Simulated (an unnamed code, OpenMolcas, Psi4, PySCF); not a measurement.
How long does CCSD(T) take for CdCl2?

CdCl2 has 3 atoms, and is taken here as neutral and with spin multiplicity 1. A run at the CCSD(T)/def2-TZVPD level (132 basis functions) finished in 3.4 s in the unnamed code, on 4 threads of an Arm Neoverse V2, building on an earlier run.

Neighbour distances: Cd–Cl 2.26 Å. Single points, run with the unnamed code. Each run used 4 threads of an Arm Neoverse V2.

Method      Basis                       Energy (hartree)  Correlation energy (hartree)  HOMO–LUMO gap (eV)  Wall time  Notes
BLYP-D4     def2-TZVP (114 functions)   −1088.24854       –                             4.33                0.70 s     no search from other starts; core potential; started from an earlier run
PBE-D4      def2-TZVP (114 functions)   −1087.91917       –                             4.46                0.65 s     no search from other starts; core potential; started from an earlier run
r²SCAN-D4   def2-TZVP (114 functions)   −1088.28861       –                             5.02                1.7 s      no search from other starts; core potential; started from an earlier run
HF          STO-3G (45 functions)       −6320.96016       –                             15.78               0.20 s     no search from other starts
HSE06-D4    def2-TZVP (114 functions)   −1087.96792       –                             5.95                0.90 s     no search from other starts; core potential; started from an earlier run
PBE0-D4     def2-TZVP (114 functions)   −1087.98420       –                             6.72                1.4 s      core potential; started from an earlier run
r²SCANh-D4  def2-TZVP (114 functions)   −1088.27113       –                             5.84                1.9 s      no search from other starts; core potential; started from an earlier run
B2PLYP      def2-TZVP (114 functions)   −1087.88557       –                             –                   1.5 s      10 frozen orbitals; no search from other starts; core potential; started from an earlier run
MP2         def2-TZVP (114 functions)   −1086.86434       −0.86560                      –                   0.55 s     10 frozen orbitals; no search from other starts; core potential; started from an earlier run
RPA@PBE     def2-TZVP (114 functions)   −1087.20270       −1.25129                      –                   1.3 s      10 frozen orbitals; no search from other starts; core potential; started from an earlier run
CCSD(T)     def2-TZVPD (132 functions)  −1086.90358       −0.90336                      –                   3.4 s      10 frozen orbitals; no search from other starts; core potential; started from an earlier run

No ratio to PBE-D4/def2-TZVP is drawn for the higher levels, because of different settings or a start from an earlier run.

Another geometry was used too. Neighbour distances: Cd–Cl 2.23 Å. Single points, computed with Psi4 1.11.

Method  Basis                      Energy (hartree)  Correlation energy (hartree)  HOMO–LUMO gap (eV)  Dipole (D)  Hardware                                                Notes
BLYP    def2-TZVP (114 functions)  −1088.24112       –                             4.51                0.01        1 thread, Intel Xeon at 2.5 GHz (Skylake/Cascade Lake)  core potential; also forces
M06-L   def2-TZVP (114 functions)  −1088.40022       –                             5.24                0.02        1 thread, Intel Xeon at 2.5 GHz (Skylake/Cascade Lake)  core potential; also forces
B3LYP   DZVP (72 functions)        −6477.81843       –                             6.32                0.02        1 thread, AMD EPYC 9R45 (Zen 5)                         sfX2C
MP2     def2-SVPD (88 functions)   −1086.32657       −0.66455                      –                   –           1 thread, Intel Xeon 6975P-C (Granite Rapids)           10 frozen orbitals; core potential; density fitting for correlation
CCSD    3-21G (62 functions)       −6354.74513       −0.20200                      –                   –           1 thread, Intel Xeon 6975P-C (Granite Rapids)           24 frozen orbitals

Neighbour distances: Cd–Cl 2.26 Å. Single points, computed with PySCF 2.14.0. Settings: core potential. Hardware for each run: 1 thread of an Intel Xeon at 2.7 GHz.

Method   Basis                      Energy (hartree)  Correlation energy (hartree)  HOMO–LUMO gap (eV)  Notes
PBE      def2-TZVP (114 functions)  −1087.91644       –                             4.45                also forces
TPSS     def2-SVP (67 functions)    −1087.90328       –                             4.64                also forces
HF       def2-SVP (67 functions)    −1085.64599       –                             12.86               also forces
ωB97X    def2-TZVP (114 functions)  −1088.31308       –                             11.12               also forces
CCSD(T)  def2-SVP (67 functions)    −1086.29164       −0.64565                      –                   10 frozen orbitals

Neighbour distances: Cd–Cl 2.23 Å. Single points, computed with OpenMolcas 26.06. Hardware for each run: 1 thread of an Arm Neoverse V1.

Method   Basis                    Energy (hartree)  Correlation energy (hartree)  HOMO–LUMO gap (eV)  Dipole (D)  Notes
BLYP     def2-SVP (67 functions)  −1087.87320       –                             4.42                0.01        core potential; also forces
HF       def2-SVP (67 functions)  −1085.64369       –                             13.03               0.02        core potential; also forces
PBE0     def2-SVP (67 functions)  −1087.62363       –                             6.84                0.02        core potential; also forces
CCSD(T)  3-21G (62 functions)     −6354.74856       −0.20543                      –                   –           24 frozen orbitals

On like hardware and at like settings, PBE0/def2-SVP took about as long as BLYP/def2-SVP. No ratio to BLYP/def2-SVP is drawn for CCSD(T)/3-21G, since the runs differ in settings.

The CCSD(T)/def2-TZVPD run was launched with:
    dft run in.yaml --threads 4 --pin off --events-out ev --progress --plain --max-ram 3916MiB

Each time is the wall time of a single run on a shared host, where other jobs can slow it. The unnamed code was a development build of December 2026, and later builds may differ in speed. Unless noted, its times include a search for a lower state from other starts. Results belong to these settings; their convergence is not shown here.
